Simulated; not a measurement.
# What LDA and CCSD(T) cost for C2H8CdN2

C2H8CdN2 (SMILES C[N](C)[Cd][NH2]) has 13 atoms, and is taken here as neutral and with spin multiplicity 1. A run at the CCSD(T)/def2-SVP level (127 basis functions) finished in 27 s, on 4 threads of an Arm Neoverse V2.

Neighbour distances: Cd–N 2.00 Å, C–N 1.44 Å, N–H 1.01 Å, C–H 1.09 to 1.10 Å. Single points, computed with an electronic-structure code. Settings: core potential. Each one ran with 4 threads of an Arm Neoverse V2.

| Method | Basis | Energy (hartree) | Correlation energy (hartree) | HOMO–LUMO gap (eV) | Dipole (D) | Wall time | Notes |
| --- | --- | --- | --- | --- | --- | --- | --- |
| LDA | def2-TZVPP (292 functions) | −356.39532 | – | 2.92 | – | 1.7 s |  |
| BLYP-D4 | def2-TZVPP (292 functions) | −358.24255 | – | 2.89 | – | 2.8 s |  |
| B97M-V | def2-TZVPP (292 functions) | −358.32041 | – | 3.24 | – | 13 s |  |
| r²SCAN-D4 | def2-TZVPP (292 functions) | −358.29323 | – | 3.41 | 1.07 | 6.5 s | also forces |
| HSE06-D4 | def2-TZVPP (292 functions) | −358.10556 | – | 4.20 | – | 4.4 s |  |
| PBE0-D4 | def2-TZVPP (292 functions) | −358.11786 | – | 4.96 | – | 3.9 s |  |
| r²SCAN0-D4 | def2-TZVPP (292 functions) | −358.23083 | – | 5.28 | – | 6.5 s |  |
| PBE-QIDH | def2-TZVPP (292 functions) | −358.04021 | – | – | – | 8.0 s | 4 frozen orbitals |
| MP2 | def2-TZVPP (292 functions) | −357.70452 | −1.51776 | – | – | 5.0 s | 4 frozen orbitals |
| RPA@PBE | def2-TZVPP (292 functions) | −358.36752 | −2.24732 | – | – | 8.5 s | 4 frozen orbitals |
| CCSD(T) | def2-SVP (127 functions) | −357.01121 | −1.08197 | – | – | 27 s | 4 frozen orbitals |

At the same numerical settings on the same kind of machine, PBE-QIDH/def2-TZVPP took about 4.7 times as long as LDA/def2-TZVPP, MP2/def2-TZVPP about 2.9 times and RPA@PBE/def2-TZVPP about 5.0 times. No ratio to LDA/def2-TZVPP is drawn for r²SCAN-D4/def2-TZVPP or CCSD(T)/def2-SVP, since the runs differ in settings.

The CCSD(T)/def2-SVP run was launched with `dft run in.yaml --threads 4 --pin off --events-out ev --progress --plain --max-ram 11315MiB`.

Each time is the wall time of a single run on a shared host, where other jobs can slow it. The program was a development build of December 2026, and later builds may differ in speed. Unless noted, its times include a search for a lower state from other starts. The results hold for the settings shown, and need not be converged.
